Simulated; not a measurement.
What PBE and CCSD(T) cost for As2P

As2P has 3 atoms, and is taken here as neutral and with spin multiplicity 2. A run at the CCSD(T)/def2-TZVPP level (138 basis functions) finished in 21 s, on 4 threads of an Arm Neoverse V2, building on an earlier run. Every run below took under a minute.

Neighbour distances: As–As 2.46 Å, As–P 2.19 Å. Single points, run with an electronic-structure code. Settings: unrestricted; no search from other starts. Each one ran with 4 threads of an Arm Neoverse V2.

Method      Basis                       Energy (hartree)  Correlation energy (hartree)  Wall time  Notes
PBE-D4      def2-TZVP (133 functions)   −4812.31454       –                             1.6 s      started from an earlier run
r²SCAN-D4   def2-TZVP (133 functions)   −4813.08648       –                             4.6 s      started from an earlier run
HF          STO-3G (45 functions)       −4755.50252       –                             0.25 s
HSE06-D4    def2-TZVP (133 functions)   −4812.45789       –                             3.0 s      started from an earlier run
r²SCANh-D4  def2-TZVP (133 functions)   −4813.07176       –                             6.5 s      started from an earlier run
ωB97X-V     def2-TZVP (133 functions)   −4812.64174       –                             12 s       started from an earlier run
PBE-QIDH    def2-TZVP (133 functions)   −4811.71307       –                             4.3 s      23 frozen orbitals; started from an earlier run
MP2         def2-TZVP (133 functions)   −4809.77767       −0.60823                      2.2 s      23 frozen orbitals; started from an earlier run
RPA@PBE     def2-TZVP (133 functions)   −4810.06701       −0.96425                      2.7 s      23 frozen orbitals; started from an earlier run
CCSD(T)     def2-TZVPP (138 functions)  −4809.83471       −0.66521                      21 s       23 frozen orbitals; started from an earlier run

No ratio to PBE-D4/def2-TZVP is drawn for the higher levels, because of different settings or a start from an earlier run. ⟨S²⟩ of the unrestricted determinant reaches 1.39, against 0.75 for a pure spin state.

The CCSD(T)/def2-TZVPP run was launched with:
    dft run in.yaml --threads 4 --pin off --events-out ev --progress --plain --max-ram 3916MiB

Each time is the wall time of a single run on a host shared with other jobs, which makes it rough. The times of the program are those of a development build of December 2026. The results hold for the settings shown, and need not be converged.
